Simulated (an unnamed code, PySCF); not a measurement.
# Timings for C3H8OP2: r²SCAN, CCSD(T) and more

C3H8OP2 (SMILES CC1CP1(=O)P) has 14 atoms, and is taken here as neutral and with spin multiplicity 1. A run at the CCSD(T)/def2-SVP level (132 basis functions) finished in 17 s in the unnamed code, on 4 threads of an Arm Neoverse V1.

Neighbour distances include: P–P 2.23 Å, P–O 1.50 Å, C–P 1.81 to 1.82 Å, C–C 1.51 to 1.56 Å. Single points, computed with the unnamed code. Hardware for each run: 4 threads of an Arm Neoverse V1.

| Method | Basis | Energy (hartree) | Correlation energy (hartree) | Wall time | Notes |
| --- | --- | --- | --- | --- | --- |
| MP2 | def2-TZVPP (320 functions) | −875.74262 | −1.06551 | 8.1 s | 14 frozen orbitals |
| CCSD(T) | def2-SVP (132 functions) | −875.14069 | −0.94659 | 17 s | 14 frozen orbitals |

No ratio is drawn from the two times, since the runs differ in settings.

Another geometry was used too. Neighbour distances include: P–P 2.18 Å, P–O 1.47 Å, C–P 1.82 Å, C–C 1.50 to 1.56 Å. NMR calculation with field gradients and fields on a grid, run with PySCF 2.14.0 (with in-house routines). Settings: pcSseg-1 (156 functions); density fitting; PBE0. Result: mean C shielding 164.8 ppm, mean H shielding 29.92 ppm, HOMO–LUMO gap 6.71 eV.

Neighbour distances include: P–P 2.18 Å, P–O 1.47 Å, C–P 1.82 Å, C–C 1.50 to 1.56 Å. Single point, run with the unnamed code. Settings: def2-SVP (132 functions); no search from other starts. r²SCAN-D4 took 1.9 s on 4 threads of an Arm Neoverse V1. Result: energy −876.51721 hartree.

The CCSD(T)/def2-SVP run was launched with `dft run input.yaml --threads 4 --pin off --max-ram 7830MiB --events-out events.jsonl --progress --plain --runs-dir runs`.

Times are wall-clock times, each measured once on a host shared with other jobs, which makes it rough. The unnamed code was a development build of December 2026, and later builds may differ in speed. Unless noted, its times include a search for a lower state from other starts. Results belong to these settings; their convergence is not shown here.
